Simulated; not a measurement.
# How long does r²SCAN take for In2Bi?

The system is a crystal of composition In2Bi. A relaxation of cell and atoms at the r²SCAN level (3 atoms, 14×14×14 k mesh) needed 17 min, on 1 thread of an Arm Neoverse V1.

Starting cell: 3 atoms, space group Fmmm, edges of 7.840, 7.719 and 3.439 Å, angles of 79.2°, 75.3° and 25.5°, 28.77 Å³ per atom. Relaxations of cell and atoms, run with an electronic-structure code. Settings: no spin polarisation.

| Method | Basis | k mesh | Relaxed volume (Å³/atom) | Gap (eV) | Wall time | Hardware |
| --- | --- | --- | --- | --- | --- | --- |
| PBE | PAW, 420 eV | 14×14×14 | 29.83 | none | 9.1 min | 1 thread, Arm Neoverse V1 |
| PBEsol | PAW, 420 eV | 10×10×10 | 27.57 | none | 5.6 s | 8 threads, AMD EPYC 9R45 (Zen 5) |
| r²SCAN | PAW, 500 eV | 14×14×14 | 28.69 | none | 17 min | 1 thread, Arm Neoverse V1 |

No ratio to PBE is drawn for r²SCAN, since the runs differ in settings.

The r²SCAN run was launched with `dft run input.yaml --threads 1 --pin off --max-ram 3072MiB --backend cpu --events-out ev --progress --plain --runs-dir out`.

Times are wall-clock times, each measured once on a host shared with other jobs, which makes it rough. The program was a development build of December 2026, and later builds may differ in speed. Results belong to these settings; their convergence is not shown here.
